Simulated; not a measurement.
# CH4F2InN: results and run times by method

CH4F2InN (SMILES C[NH][In]([F])[F]) has 9 atoms, and is taken here as neutral and with spin multiplicity 1. A run at the CCSD(T)/def2-TZVPP level (230 basis functions) finished in 4.1 min, on 4 threads of an Arm Neoverse V2.

Neighbour distances include: In–F 1.94 Å, In–N 1.99 Å, C–N 1.45 Å, N–H 1.01 Å. Single points, run with an electronic-structure code. Settings: core potential. Each one ran with 4 threads of an Arm Neoverse V2.

| Method | Basis | Energy (hartree) | Correlation energy (hartree) | HOMO–LUMO gap (eV) | Dipole (D) | Wall time | Notes |
| --- | --- | --- | --- | --- | --- | --- | --- |
| LDA | def2-TZVPP (230 functions) | −482.85657 | – | 2.87 | – | 1.2 s |  |
| BLYP-D4 | def2-TZVPP (230 functions) | −485.19031 | – | 2.92 | – | 2.2 s |  |
| B97M-V | def2-TZVPP (230 functions) | −485.18930 | – | 3.39 | – | 10 s |  |
| r²SCAN-D4 | def2-TZVPP (230 functions) | −485.20670 | – | 3.49 | 4.09 | 4.5 s | also forces |
| HSE06-D4 | def2-TZVPP (230 functions) | −484.95518 | – | 4.48 | – | 3.1 s |  |
| PBE0-D4 | def2-TZVPP (230 functions) | −484.97001 | – | 5.26 | – | 2.9 s |  |
| ωB97X-V | def2-TZVPP (230 functions) | −485.15413 | – | 9.76 | – | 7.5 s |  |
| PBE-QIDH | def2-TZVPP (230 functions) | −484.72663 | – | – | – | 6.0 s | 8 frozen orbitals |
| MP2 | def2-QZVPP (430 functions) | −484.37014 | −1.44020 | – | – | 19 s | 8 frozen orbitals |
| RPA@PBE | def2-TZVPP (230 functions) | −484.60476 | −1.77106 | – | – | 7.0 s | 8 frozen orbitals |
| CCSD(T) | def2-TZVPP (230 functions) | −484.13419 | −1.22100 | – | – | 4.1 min | 8 frozen orbitals |

With matching settings and hardware, PBE-QIDH/def2-TZVPP took about 4.8 times as long as LDA/def2-TZVPP, RPA@PBE/def2-TZVPP about 5.6 times and CCSD(T)/def2-TZVPP about 190 times. No ratio to LDA/def2-TZVPP is drawn for r²SCAN-D4/def2-TZVPP or MP2/def2-QZVPP, since the runs differ in settings.

The CCSD(T)/def2-TZVPP run was launched with `dft run in.yaml --threads 4 --pin off --events-out ev --progress --plain --max-ram 10444MiB`.

Each time is the wall time of a single run on a shared host, where other jobs can slow it. The program was a development build of December 2026, and later builds may differ in speed. Unless noted, its times include a search for a lower state from other starts. The results hold for the settings shown, and need not be converged.
